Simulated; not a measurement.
# Timings for SiH2SClF3: PBE and PBE0

SiH2SClF3 has 8 atoms, and is taken here as neutral and with spin multiplicity 1. A geometry optimisation at the PBE0-D4/def2-SVP level (106 basis functions) needed 87 s, on 2 threads of an Arm Neoverse V1. Every run below took under five minutes.

Neighbour distances at the start: Si–S 2.14 Å, Si–F 1.59 to 1.60 Å, Cl–H 1.33 Å, S–H 1.35 Å. No bond of normal length joins SiHSF3 and HCl, which come within 2.60 Å. Geometry optimisation, run with an electronic-structure code. Settings: def2-SVP (106 functions). PBE0-D4 took 87 s on 2 threads of an Arm Neoverse V1. Result: energy −1447.54828 hartree, dipole 1.46 D.

Neighbour distances at the start: Si–S 2.15 Å, Si–F 1.61 to 1.62 Å, Cl–H 1.34 Å, S–H 1.36 Å. No bond of normal length joins SiHSF3 and HCl, which come within 2.60 Å. Geometry optimisation, computed with an electronic-structure code. Settings: def2-SVP (106 functions). PBE-D4 took 67 s on 2 threads of an Arm Neoverse V1. Result: energy −1447.44877 hartree, dipole 1.49 D.

The PBE0-D4 run was launched with `dft run input.yaml --threads 2 --pin off --max-ram 3072MiB --backend cpu --events-out ev --progress --plain --runs-dir out`.

Times are wall-clock times, each measured once on a host shared with other jobs, which makes it rough. The times of the program are those of a development build of December 2026. Unless noted, its times include a search for a lower state from other starts. Results belong to these settings; their convergence is not shown here.
